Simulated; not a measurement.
Al48NO71: results and run times by method

The system is a supercell of composition Al48NO71. A relaxation of the atoms at the HSE06 level (120 atoms, 1×1×1 shifted k mesh) needed 66 s, on one NVIDIA GB200 GPU and 8 threads of an Arm Neoverse V2.

Starting cell: 120 atoms, edges of 9.548, 9.548 and 13.014 Å, angles of 90°, 90° and 120°, 8.56 Å³ per atom. Relaxation of the atoms, computed with an electronic-structure code. Further output: populations and analysis of states. Settings: plane waves to 420 eV with PAW; a 1×1×1 shifted k mesh; spin-polarised; symmetry off. HSE06 took 66 s on one NVIDIA GB200 GPU and 8 threads of an Arm Neoverse V2. Result: gap 3.28 eV, net moment 1.00 μB.

Starting cell: 120 atoms, edges of 9.548, 9.548 and 13.014 Å, angles of 90°, 90° and 120°, 8.56 Å³ per atom. Its atoms' positions may differ from those above. Relaxation of the atoms, computed with an electronic-structure code. Further output: populations. Settings: plane waves to 420 eV with PAW; a 1×1×1 shifted k mesh; spin-polarised; symmetry off. PBEsol took 6.0 s on one NVIDIA GB200 GPU and 8 threads of an Arm Neoverse V2. Result: gap 1.08 eV, net moment 1.00 μB.

The HSE06 run was launched with:
    dft run in.yaml --threads 8 --pin off --max-ram 118750MiB --runs-dir r --events-out ev --progress --plain --backend cuda --devices 0, --max-vram 170GiB

Times are wall-clock times, each measured once on a shared host, where other jobs can slow it. Other jobs may have used the GPU too. The program was a development build of December 2026, and later builds may differ in speed. With spin, its times can include a search for a lower state. Gaps lie between the cell's highest filled and lowest empty level on the k mesh. The 1×1×1 mesh is coarse, and a denser one would cost more. Results belong to these settings; their convergence is not shown here.
